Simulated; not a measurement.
# ZnS at 10 levels of theory: results, times and hardware

ZnS has 2 atoms, and is taken here as neutral and with spin multiplicity 5, which need not be its ground state. A run at the CCSDT(Q)/def2-TZVPP level (106 basis functions) took 4.0 min, on one NVIDIA H100 GPU and 2 threads of an AMD EPYC 7R13 (Zen 3). Every run below took under five minutes.

Neighbour distances: Zn–S 2.26 Å. Single points, run with an electronic-structure code. Settings: def2-TZVPP (106 functions); unrestricted.

| Method | Energy (hartree) | Correlation energy (hartree) | Dipole (D) | Wall time | Hardware | Notes |
| --- | --- | --- | --- | --- | --- | --- |
| PBE | −2176.93563 | – | – | 26 s | 1 × NVIDIA H100 + 2 threads, AMD EPYC 7R13 (Zen 3) |  |
| r²SCAN | −2177.33666 | – | 3.66 | 23 s | 1 × NVIDIA H100 + 2 threads, AMD EPYC 7R13 (Zen 3) | also forces |
| HF | −2175.19798 | – | – | 11 s | 1 thread, AMD EPYC 7R13 (Zen 3) |  |
| B3LYP | −2177.43983 | – | – | 19 s | 1 × NVIDIA H100 + 2 threads, AMD EPYC 7R13 (Zen 3) |  |
| HSE06 | −2176.98105 | – | – | 22 s | 1 × NVIDIA H100 + 2 threads, AMD EPYC 7R13 (Zen 3) |  |
| ωB97M-V | −2177.25041 | – | 3.71 | 20 s | 1 × NVIDIA H100 + 2 threads, AMD EPYC 7R13 (Zen 3) | also forces |
| B2PLYP | −2176.96710 | – | – | 22 s | 1 × NVIDIA H100 + 2 threads, AMD EPYC 7R13 (Zen 3) | 14 frozen orbitals |
| RPA@PBE | −2175.97225 | −0.82972 | – | 31 s | 1 × NVIDIA H100 + 2 threads, AMD EPYC 7R13 (Zen 3) | 14 frozen orbitals |
| CCSD(T) | −2175.78084 | −0.58286 | – | 29 s | 1 × NVIDIA H100 + 2 threads, AMD EPYC 7R13 (Zen 3) | 14 frozen orbitals; also forces |
| CCSDT(Q) | −2175.78106 | −0.58308 | – | 4.0 min | 1 × NVIDIA H100 + 2 threads, AMD EPYC 7R13 (Zen 3) | 14 frozen orbitals |

No ratio to PBE is drawn for the higher levels, because of different settings or searches for a lower state. CCSDT(Q) lies 0.22 millihartree below CCSD(T). A busy host probably lengthened several of these runs.

The CCSDT(Q) run was launched with `dft run in.yaml --threads 2 --pin off --events-out ev --progress --plain --max-ram 24576MiB --backend cuda --devices 0, --max-vram 18GiB`.

Each time is the wall time of a single run on a shared host, where other jobs can slow it. Other jobs may have used the GPU too. The times of the program are those of a development build of December 2026. Unless noted, its times include a search for a lower state from other starts. The results hold for the settings shown, and need not be converged.
